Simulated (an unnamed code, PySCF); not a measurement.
# The cost of calculations on C2H6Si

C2H6Si (SMILES C1C[SiH2]1) has 9 atoms, and is taken here as neutral and with spin multiplicity 1. A run at the CCSD(T)/def2-TZVPP level (188 basis functions) finished in 25 s in the unnamed code, on 2 threads of an Intel Xeon Platinum 8175M (Skylake).

Neighbour distances: Si–C 1.85 Å, C–C 1.54 Å, Si–H 1.48 Å, C–H 1.08 Å. Single points, run with the unnamed code. Hardware for each run: 2 threads of an Intel Xeon Platinum 8175M (Skylake).

| Method | Basis | Energy (hartree) | Correlation energy (hartree) | HOMO–LUMO gap (eV) | Dipole (D) | Wall time | Notes |
| --- | --- | --- | --- | --- | --- | --- | --- |
| BLYP-D4 | def2-TZVPP (188 functions) | −369.26621 | – | 5.25 | – | 1.9 s |  |
| revPBE-D4 | def2-TZVPP (188 functions) | −369.24263 | – | 5.32 | – | 1.9 s |  |
| B97M-V | def2-TZVPP (188 functions) | −369.23773 | – | 5.70 | – | 7.0 s |  |
| r²SCAN-D4 | def2-TZVPP (188 functions) | −369.23118 | – | 5.83 | 0.20 | 4.3 s | also forces |
| HSE06-D4 | def2-TZVPP (188 functions) | −369.07795 | – | 6.45 | – | 2.8 s |  |
| PBE0-D4 | def2-TZVPP (188 functions) | −369.09022 | – | 7.22 | – | 2.5 s |  |
| r²SCANh-D4 | def2-TZVPP (188 functions) | −369.22697 | – | 6.53 | – | 3.8 s |  |
| PBE-QIDH | def2-TZVPP (188 functions) | −368.98806 | – | – | – | 4.4 s | 7 frozen orbitals |
| MP2 | def2-QZVPP (364 functions) | −368.66465 | −0.50151 | – | – | 17 s | 7 frozen orbitals |
| RPA@PBE | def2-TZVPP (188 functions) | −368.94387 | −0.82685 | – | – | 4.1 s | 7 frozen orbitals |
| CCSD(T) | def2-TZVPP (188 functions) | −368.68046 | −0.53009 | – | – | 25 s | 7 frozen orbitals |

On like hardware and at like settings, PBE-QIDH/def2-TZVPP took about 2.3 times as long as BLYP-D4/def2-TZVPP, RPA@PBE/def2-TZVPP about 2.1 times and CCSD(T)/def2-TZVPP about 13 times. No ratio to BLYP-D4/def2-TZVPP is drawn for r²SCAN-D4/def2-TZVPP or MP2/def2-QZVPP, since the runs differ in settings.

Another geometry was used too. Neighbour distances: Si–C 1.86 Å, C–C 1.54 Å, Si–H 1.48 Å, C–H 1.10 Å. NMR calculations, computed with PySCF 2.14.0 (with in-house routines). Settings: pcSseg-2 (199 functions); density fitting. Each run used 1 thread of an Arm Neoverse N1.

| Method | Mean C shielding (ppm) | Mean H shielding (ppm) | HOMO–LUMO gap (eV) |
| --- | --- | --- | --- |
| PBE | 189.0 | 29.97 | 5.12 |
| B3LYP | 189.9 | 30.22 | 6.54 |

The CCSD(T)/def2-TZVPP run was launched with `dft run in.yaml --threads 2 --pin off --events-out ev --progress --plain --max-ram 4352MiB`.

Times are wall-clock times, each measured once on a shared host, where other jobs can slow it. The unnamed code was a development build of December 2026, and later builds may differ in speed. Unless noted, its times include a search for a lower state from other starts. Results belong to these settings; their convergence is not shown here.
